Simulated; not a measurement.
# CH2Cl2Si2 at 2 levels of theory: results, times and hardware

CH2Cl2Si2 (SMILES [SiH]#C[SiH](Cl)Cl) has 7 atoms, and is taken here as neutral and with spin multiplicity 1. A run at the r²SCAN-D4/def2-SVP level (96 basis functions) took 4.5 s, on 1 thread of an Arm Neoverse V2.

Neighbour distances: Si–Cl 2.05 Å, Si–C 1.71 to 1.85 Å, Si–H 1.46 Å. Single points, run with an electronic-structure code. Each one ran with 1 thread of an Arm Neoverse V2.

| Method | Basis | Energy (hartree) | HOMO–LUMO gap (eV) | Wall time | Notes |
| --- | --- | --- | --- | --- | --- |
| r²SCAN-D4 | def2-SVP (96 functions) | −1538.02270 | 3.21 | 4.5 s | no search from other starts |
| HF | STO-3G (43 functions) | −1518.81705 | – | 0.36 s |  |

No ratio is drawn from the two times, since the runs differ in settings.

The r²SCAN-D4/def2-SVP run was launched with `dft run input.yaml --threads 1 --pin off --max-ram 2610MiB --events-out events.jsonl --progress --plain --runs-dir runs`.

Each time is the wall time of a single run on a host shared with other jobs, which makes it rough. The times of the program are those of a development build of December 2026. Unless noted, its times include a search for a lower state from other starts. Results belong to these settings; their convergence is not shown here.
